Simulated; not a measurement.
# How long does PBE0 take for C2H8AsGa?

C2H8AsGa has 12 atoms, and is taken here as neutral and with spin multiplicity 3, which need not be its ground state. A run at the PBE0-D4/def2-TZVP level (206 basis functions) took 11 s, on 2 threads of an AMD EPYC 7R13 (Zen 3). Every run below took under a minute.

Neighbour distances: Ga–As 2.45 Å, Ga–C 1.99 Å, As–H 1.54 Å, C–H 1.11 Å. Single points, computed with an electronic-structure code. Settings: def2-TZVP (206 functions); unrestricted; no search from other starts. Each run used 2 threads of an AMD EPYC 7R13 (Zen 3).
- PBE-D4 (started from an earlier run): 5.5 s; energy −4240.91901 hartree
- r²SCAN-D4 (started from an earlier run): 12 s; energy −4241.59013 hartree
- PBE0-D4: 11 s; energy −4241.03475 hartree

No ratio to PBE-D4 is drawn for r²SCAN-D4 or PBE0-D4, because of different settings or a start from an earlier run.

The PBE0-D4 run was launched with `dft run in.yaml --threads 2 --pin off --events-out ev --progress --plain --max-ram 22528MiB --backend cpu`.

Each time is the wall time of a single run on a shared host, where other jobs can slow it. The times of the program are those of a development build of December 2026. Results belong to these settings; their convergence is not shown here.
